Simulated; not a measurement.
# Timings for C2H3ClSi: PBE, CCSD(T) and more

C2H3ClSi (SMILES C[Si]#CCl) has 7 atoms, and is taken here as neutral and with spin multiplicity 1. A run at the CCSD(T)/def2-TZVPP level (188 basis functions) needed 80 s, on 2 threads of an Intel Xeon Platinum 8259CL (Cascade Lake).

Neighbour distances: C–Cl 1.63 Å, Si–C 1.67 to 1.90 Å, C–H 1.09 Å. Single points, computed with an electronic-structure code. Settings: def2-TZVPP (188 functions). Hardware for each run: 2 threads of an Intel Xeon Platinum 8259CL (Cascade Lake).
- PBE-D4: 3.8 s; energy −827.20915 hartree
- r²SCAN-D4: 7.5 s; energy −827.53327 hartree
- B3LYP-D4: 5.5 s; energy −827.68109 hartree
- PBE0-D4: 6.5 s; energy −827.26644 hartree, HOMO–LUMO gap 3.24 eV
- ωB97M-V: 15 s; energy −827.54833 hartree
- CCSD(T) (12 frozen orbitals): 80 s; energy −826.52662 hartree, correlation energy −0.71446 hartree

On like hardware and at like settings, r²SCAN-D4 took about 2.0 times as long as PBE-D4, ωB97M-V about 3.9 times and CCSD(T) about 21 times.

The CCSD(T) run was launched with `dft run in.yaml --threads 2 --pin off --events-out ev --progress --plain --max-ram 4352MiB`.

Each time is the wall time of a single run on a host shared with other jobs, which makes it rough. The program was a development build of December 2026, and later builds may differ in speed. Unless noted, its times include a search for a lower state from other starts. The results hold for the settings shown, and need not be converged.
